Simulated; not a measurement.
# PtF6 at 11 levels of theory: results, times and hardware

PtF6 (SMILES [F][Pt-2]([F])([F])([F])([F])[F]) has 7 atoms, and is taken here with a charge of −2 and with spin multiplicity 1. A run at the CCSD(T)/def2-TZVPPD level (299 basis functions) finished in 18 s, on one NVIDIA H100 GPU and 2 threads of an AMD EPYC 7R13 (Zen 3). Every run below took under a minute.

Neighbour distances: Pt–F 1.95 Å. Single points, run with an electronic-structure code. Settings: core potential. Each run used one NVIDIA H100 GPU and 2 threads of an AMD EPYC 7R13 (Zen 3).

| Method | Basis | Energy (hartree) | Correlation energy (hartree) | HOMO–LUMO gap (eV) | Wall time | Notes |
| --- | --- | --- | --- | --- | --- | --- |
| LDA | def2-TZVPPD (299 functions) | −714.83579 | – | 2.84 | 4.8 s |  |
| BLYP-D4 | def2-TZVPPD (299 functions) | −718.74284 | – | 2.56 | 7.5 s |  |
| B97M-V | def2-TZVPPD (299 functions) | −718.53921 | – | 3.35 | 25 s |  |
| r²SCAN-D4 | def2-TZVPPD (299 functions) | −718.58569 | – | 3.27 | 11 s | also forces |
| HSE06-D4 | def2-TZVPPD (299 functions) | −718.14967 | – | 4.28 | 14 s |  |
| LC-ωPBE | def2-TZVPPD (299 functions) | −718.46584 | – | 8.31 | 6.5 s |  |
| PBE0-D4 | def2-TZVPPD (299 functions) | −718.17492 | – | 4.84 | 11 s |  |
| B2PLYP | def2-TZVPPD (299 functions) | −718.31112 | – | – | 15 s | 6 frozen orbitals |
| MP2 | def2-QZVPPD (484 functions) | −717.74554 | −2.41210 | – | 6.0 s | 6 frozen orbitals |
| RPA@PBE | def2-TZVPPD (299 functions) | −718.34720 | −3.18833 | – | 12 s | 6 frozen orbitals |
| CCSD(T) | def2-TZVPPD (299 functions) | −717.54413 | −2.23564 | – | 18 s | 6 frozen orbitals |

No ratio to LDA/def2-TZVPPD is drawn for the higher levels, because of different settings or a GPU on a shared host. The highest filled level lies above zero in at least one run, where the extra charge is then held only by the finite basis.

The CCSD(T)/def2-TZVPPD run was launched with `dft run in.yaml --threads 2 --pin off --events-out ev --progress --plain --max-ram 32768MiB --backend cuda --devices 0, --max-vram 18GiB`.

Times are wall-clock times, each measured once on a host shared with other jobs, which makes it rough. Other jobs may have used the GPU too. The times of the program are those of a development build of December 2026. Unless noted, its times include a search for a lower state from other starts. Results belong to these settings; their convergence is not shown here.
